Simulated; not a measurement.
# How long does CCSD(T) take for CH8NOScSi?

CH8NOScSi has 13 atoms, and is taken here with a charge of +1 and with spin multiplicity 2. A run at the CCSD(T)/def2-TZVPP level (311 basis functions) finished in 38 s, on one NVIDIA H100 GPU and 2 threads of an AMD EPYC 7R13 (Zen 3). Every run below took under a minute.

Neighbour distances include: Sc–O 1.90 Å, Sc–N 1.98 Å, Sc–C 2.20 Å, Si–O 1.63 Å. Single points, computed with an electronic-structure code. Settings: unrestricted. Hardware for each run: one NVIDIA H100 GPU and 2 threads of an AMD EPYC 7R13 (Zen 3).

| Method | Basis | Energy (hartree) | Correlation energy (hartree) | Wall time | Notes |
| --- | --- | --- | --- | --- | --- |
| PBE-D4 | def2-TZVPP (311 functions) | −1222.42730 | – | 9.0 s |  |
| r²SCAN-D4 | def2-TZVPP (311 functions) | −1222.84901 | – | 12 s |  |
| B3LYP-D4 | def2-TZVPP (311 functions) | −1223.05478 | – | 11 s |  |
| PBE0-D4 | def2-TZVPP (311 functions) | −1222.48054 | – | 18 s |  |
| ωB97M-V | def2-TZVPP (311 functions) | −1222.83160 | – | 21 s |  |
| B2PLYP | def2-TZVPP (311 functions) | −1222.57465 | – | 14 s | 13 frozen orbitals |
| MP2 | def2-QZVPP (574 functions) | −1221.60922 | −1.09662 | 22 s | 13 frozen orbitals |
| CCSD(T) | def2-TZVPP (311 functions) | −1221.58268 | −1.10182 | 38 s | 13 frozen orbitals |

No ratio to PBE-D4/def2-TZVPP is drawn for the higher levels, because of different settings or searches for a lower state.

The CCSD(T)/def2-TZVPP run was launched with `dft run in.yaml --threads 2 --pin off --events-out ev --progress --plain --max-ram 32768MiB --backend cuda --devices 0, --max-vram 18GiB`.

Each time is the wall time of a single run on a host shared with other jobs, which makes it rough. Other jobs may have used the GPU too. The times of the program are those of a development build of December 2026. Unless noted, its times include a search for a lower state from other starts. The results hold for the settings shown, and need not be converged.
